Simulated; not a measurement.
# What PBE and CCSDT(Q) cost for Al2HCl

Al2HCl has 4 atoms, and is taken here as neutral and with spin multiplicity 3, which need not be its ground state. A run at the CCSDT(Q)/cc-pVDZ level (59 basis functions) finished in 2.1 min, on 1 thread of an Intel Xeon Platinum 8259CL (Cascade Lake).

Neighbour distances: Al–Cl 2.13 Å, Al–Al 2.66 Å, Al–H 1.82 Å. Single points, computed with an electronic-structure code. Settings: cc-pVDZ (59 functions). Each one ran with 1 thread of an Intel Xeon Platinum 8259CL (Cascade Lake).

| Method | Energy (hartree) | Correlation energy (hartree) | Dipole (D) | Wall time | Notes |
| --- | --- | --- | --- | --- | --- |
| LDA | −942.01889 | – | – | 4.3 s | unrestricted |
| PBE | −945.16570 | – | – | 9.5 s | unrestricted |
| r²SCAN | −945.54460 | – | 1.07 | 16 s | unrestricted; also forces |
| HF | −943.90264 | – | – | 4.9 s | unrestricted |
| B3LYP | −945.67738 | – | – | 4.8 s | unrestricted |
| PBE0 | −945.24857 | – | 1.09 | 6.0 s | unrestricted; also forces |
| r²SCAN0 | −945.53260 | – | – | 12 s | unrestricted |
| B2PLYP | −945.23372 | – | – | 6.0 s | 15 frozen orbitals; unrestricted |
| MP2 | −944.12973 | −0.22709 | – | 1.4 s | 15 frozen orbitals; unrestricted; no search from other starts |
| RPA@PBE | −944.30987 | −0.43475 | – | 14 s | 15 frozen orbitals; unrestricted |
| SC-NEVPT2(10,10) | −944.13615 | – | – | 53 s | frozen core; restricted open-shell |
| CCSD(T) | −944.17711 | −0.27447 | – | 36 s | 15 frozen orbitals; unrestricted; also forces |
| CCSDT(Q) | −944.17973 | −0.27708 | – | 2.1 min | 15 frozen orbitals; unrestricted |

No ratio to PBE is drawn for the higher levels, because of different settings or searches for a lower state. CCSDT(Q) lies 2.62 millihartree below CCSD(T).

The CCSDT(Q) run was launched with `dft run in.yaml --threads 1 --pin off --events-out ev --progress --plain --max-ram 2393MiB`.

Each time is the wall time of a single run on a shared host, where other jobs can slow it. The program was a development build of December 2026, and later builds may differ in speed. Unless noted, its times include a search for a lower state from other starts. Results belong to these settings; their convergence is not shown here.
